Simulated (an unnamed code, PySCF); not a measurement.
# C3H8BCl at 14 levels of theory: results, times and hardware

C3H8BCl (SMILES CC(C)BCl) has 13 atoms, and is taken here as neutral and with spin multiplicity 1. A run at the CCSD(T)/def2-TZVPP level (278 basis functions) finished in 3.3 min in the unnamed code, on 4 threads of an Arm Neoverse V1.

Neighbour distances include: B–Cl 1.75 Å, C–C 1.52 to 1.53 Å, B–C 1.56 Å, C–H 1.09 to 1.11 Å. Single points, run with the unnamed code. Each run used 4 threads of an Arm Neoverse V1.

| Method | Basis | Energy (hartree) | Correlation energy (hartree) | HOMO–LUMO gap (eV) | Dipole (D) | Wall time | Notes |
| --- | --- | --- | --- | --- | --- | --- | --- |
| LDA | def2-TZVPP (278 functions) | −601.36954 | – | 4.44 | – | 1.4 s |  |
| revPBE-D4 | def2-TZVPP (278 functions) | −604.18503 | – | 4.70 | – | 2.4 s |  |
| B97M-V | def2-TZVPP (278 functions) | −604.18497 | – | 5.36 | – | 11 s |  |
| r²SCAN-D4 | def2-TZVPP (278 functions) | −604.16412 | – | 5.25 | 1.33 | 5.5 s | also forces |
| HSE06-D4 | def2-TZVPP (278 functions) | −603.93984 | – | 6.18 | – | 3.6 s |  |
| PBE0-D4 | def2-TZVPP (278 functions) | −603.95793 | – | 6.97 | – | 3.2 s |  |
| r²SCANh-D4 | def2-TZVPP (278 functions) | −604.15958 | – | 6.10 | – | 5.5 s |  |
| PBE-QIDH | def2-TZVPP (278 functions) | −603.84931 | – | – | – | 6.5 s | 9 frozen orbitals |
| MP2 | def2-QZVPP (538 functions) | −603.44761 | −0.87833 | – | – | 30 s | 9 frozen orbitals |
| RPA@PBE | def2-TZVPP (278 functions) | −603.89683 | −1.39600 | – | – | 6.0 s | 9 frozen orbitals |
| CCSD(T) | def2-TZVPP (278 functions) | −603.46480 | −0.91487 | – | – | 3.3 min | 9 frozen orbitals |

On like hardware and at like settings, PBE-QIDH/def2-TZVPP took about 4.5 times as long as LDA/def2-TZVPP, RPA@PBE/def2-TZVPP about 4.1 times and CCSD(T)/def2-TZVPP about 140 times. No ratio to LDA/def2-TZVPP is drawn for r²SCAN-D4/def2-TZVPP or MP2/def2-QZVPP, since the runs differ in settings.

Neighbour distances include: B–Cl 1.75 Å, C–C 1.52 to 1.53 Å, B–C 1.56 Å, C–H 1.09 to 1.11 Å. Single points with forces, run with PySCF 2.14.0. Each run used 1 thread of an Intel Xeon at 2.7 GHz.

| Method | Basis | Energy (hartree) | Correlation energy (hartree) | HOMO–LUMO gap (eV) | Dipole (D) | Notes |
| --- | --- | --- | --- | --- | --- | --- |
| TPSS | 6-31G* (90 functions) | −604.24841 | – | 5.04 | 1.45 |  |
| HF | def2-SVP (114 functions) | −602.24036 | – | 14.13 | 1.37 |  |
| PBE0 | def2-SVP (114 functions) | −603.63867 | – | 7.05 | 1.20 |  |
| MP2 | def2-SVP (114 functions) | −602.89219 | −0.65182 | – | – | 9 frozen orbitals |

The CCSD(T)/def2-TZVPP run was launched with `dft run in.yaml --threads 4 --pin off --events-out ev --progress --plain --max-ram 10444MiB`.

Each time is the wall time of a single run on a host shared with other jobs, which makes it rough. The times of the unnamed code are those of a development build of December 2026. Unless noted, its times include a search for a lower state from other starts. Results belong to these settings; their convergence is not shown here.
